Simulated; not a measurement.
# Zr4H4O10: results and run times by method

Zr4H4O10 has 18 atoms, and is taken here as neutral and with spin multiplicity 3, which need not be its ground state. A run at the PBE0-D4/def2-SVP level (284 basis functions) needed 34 s, on 4 threads of an Intel Xeon Platinum 8488C (Sapphire Rapids). Every run below took under a minute.

Neighbour distances include: Zr–Zr 3.02 to 3.41 Å, Zr–O 1.94 to 2.79 Å, O–O 1.50 to 1.51 Å, Zr–H 1.85 to 1.87 Å. Single points, run with an electronic-structure code. Settings: def2-SVP (284 functions); unrestricted; no search from other starts; core potential. Each one ran with 4 threads of an Intel Xeon Platinum 8488C (Sapphire Rapids).

| Method | Energy (hartree) | Wall time | Notes |
| --- | --- | --- | --- |
| PBE-D4 | −941.99843 | 38 s | started from an earlier run |
| r²SCAN-D4 | −942.41489 | 33 s | started from an earlier run |
| PBE0-D4 | −941.80626 | 34 s |  |

No ratio to PBE-D4 is drawn for r²SCAN-D4 or PBE0-D4, because of different settings or a start from an earlier run.

The PBE0-D4 run was launched with `dft run in.yaml --threads 4 --pin off --events-out ev --progress --plain --max-ram 6963MiB`.

Each time is the wall time of a single run on a shared host, where other jobs can slow it. The times of the program are those of a development build of December 2026. The results hold for the settings shown, and need not be converged.
